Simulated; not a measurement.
What PBE and CCSD(T) cost for SnNH3ClF

SnNH3ClF (SMILES [NH2][SnH]([F])[Cl]) has 7 atoms, and is taken here as neutral and with spin multiplicity 1. A run at the CCSD(T)/def2-SVP level (87 basis functions) took 32 s, on 1 thread of an Arm Neoverse V1. Every run below took under five minutes.

Neighbour distances include: Sn–Cl 2.31 Å, Sn–F 1.92 Å, Sn–N 2.00 Å, Sn–H 1.69 Å. Single points, computed with an electronic-structure code. Settings: def2-SVP (87 functions); core potential. Each run used 1 thread of an Arm Neoverse V1.

Method   Energy (hartree)  Correlation energy (hartree)  HOMO–LUMO gap (eV)  Wall time  Notes
BLYP     −830.59711        –                             4.47                7.2 s
PBE      −830.33522        –                             4.56                7.2 s
r²SCAN   −830.67235        –                             5.18                15 s
HF       −828.28024        –                             14.75               3.3 s
B3LYP    −830.77606        –                             6.48                8.4 s
PBE0     −830.38807        –                             7.10                9.3 s
ωB97M-V  −830.57274        –                             11.57               88 s
B2PLYP   −830.13988        –                             –                   13 s       11 frozen orbitals
MP2      −828.88261        −0.60236                      –                   3.9 s      11 frozen orbitals
RPA@PBE  −829.17457        −0.94689                      –                   14 s       11 frozen orbitals
CCSD(T)  −828.92755        −0.64730                      –                   32 s       11 frozen orbitals

With matching settings and hardware, ωB97M-V took about 12 times as long as PBE, B2PLYP about 1.8 times and MP2 about 0.54 times. A ratio under one can come from fewer iterations or a quieter host. No ratio to PBE is drawn for RPA@PBE or CCSD(T), because of different settings or searches for a lower state. MP2 gives 93 % of the correlation energy of CCSD(T).

The CCSD(T) run was launched with:
    dft run run.yaml --threads 1 --pin off --max-ram 2610MiB --events-out events.jsonl --progress --plain --runs-dir runs

Each time is the wall time of a single run on a host shared with other jobs, which makes it rough. The program was a development build of December 2026, and later builds may differ in speed. Unless noted, its times include a search for a lower state from other starts. Results belong to these settings; their convergence is not shown here.
